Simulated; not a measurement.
CH3BFS: results and run times by method

CH3BFS (SMILES FBC[S]) has 7 atoms, and is taken here as neutral and with spin multiplicity 2. A run at the r²SCAN-D4/def2-SVP level (75 basis functions) finished in 8.7 s, on 1 thread of an Intel Xeon at 2.5 GHz (Skylake/Cascade Lake). Every run below took under ten seconds.

Neighbour distances include: C–S 1.80 Å, B–F 1.31 Å, B–C 1.58 Å, C–H 1.09 Å. Single points, computed with an electronic-structure code. Settings: unrestricted. Each one ran with 1 thread of an Intel Xeon at 2.5 GHz (Skylake/Cascade Lake).

Method     Basis                    Energy (hartree)  Wall time  Notes
r²SCAN-D4  def2-SVP (75 functions)  −562.43851        8.7 s      no search from other starts
HF         STO-3G (27 functions)    −554.77322        1.2 s

No ratio is drawn from the two times, since the runs differ in settings.

The r²SCAN-D4/def2-SVP run was launched with:
    dft run input.yaml --threads 1 --pin off --max-ram 2610MiB --events-out events.jsonl --progress --plain --runs-dir runs

Times are wall-clock times, each measured once on a host shared with other jobs, which makes it rough. The times of the program are those of a development build of December 2026. Unless noted, its times include a search for a lower state from other starts. Results belong to these settings; their convergence is not shown here.
